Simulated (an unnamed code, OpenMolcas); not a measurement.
# C5H12O at 2 levels of theory: results, times and hardware

C5H12O has 18 atoms, and is taken here with a charge of +1 and with spin multiplicity 2. A run at the MN15-L/ANO-RCC-VDZ level (78 basis functions) finished in 19 s in OpenMolcas, on 1 thread of an Intel Xeon Platinum 8488C (Sapphire Rapids).

Neighbour distances: C–O 1.41 Å, C–C 1.52 to 1.53 Å, C–H 1.09 to 1.10 Å. Single point, run with OpenMolcas 26.06. Settings: ANO-RCC-VDZ (78 functions); unrestricted; DKH2. MN15-L took 19 s on 1 thread of an Intel Xeon Platinum 8488C (Sapphire Rapids). Result: energy −272.47972 hartree.

Another geometry was used too. Neighbour distances: C–O 1.44 Å, C–C 1.54 to 1.55 Å, C–H 1.09 to 1.10 Å. Single point, computed with the unnamed code. Settings: STO-3G (42 functions); unrestricted; HF. Result: energy −267.65990 hartree.

The MN15-L/ANO-RCC-VDZ run was launched with `pymolcas job.inp > job.log`.

Times are wall-clock times, each measured once on a shared host, where other jobs can slow it. Results belong to these settings; their convergence is not shown here.
